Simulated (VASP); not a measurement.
# The cost of calculations on CmO

The system is a crystal of composition CmO. A run at the r²SCAN level (2 atoms, 11×11×11 k mesh) finished in 4.9 min in VASP, with 1 MPI rank on an Intel Xeon 6975P-C (Granite Rapids). Every run below took under ten minutes.

Cell: 2 atoms, space group Fm-3m, edges of 3.600 Å, angles of 60°, 16.49 Å³ per atom. Single points, computed with VASP 6.6.1. Settings: an 11×11×11 k mesh. Each run used 1 MPI rank on an Intel Xeon 6975P-C (Granite Rapids).
- PBE (plane waves to 600 eV with PAW (Cm, O); no spin polarisation): 50 s; no gap, pressure −23.3 GPa
- r²SCAN (plane waves to 800 eV with PAW (Cm, O); spin-polarised; also populations): 4.9 min; no gap, pressure −9.5 GPa, net moment 6.82 μB

No cost ratio is given, since the runs differ in settings. The time of r²SCAN includes a first step with PBE, which took 79 s.

Each step of the r²SCAN run was launched with `mpirun -np 1 vasp_std > vasp.out`.

Each time is the wall time of a single run on a host shared with other jobs, which makes it rough. Some runs may not have reached the lowest state. The results hold for the settings shown, and need not be converged.
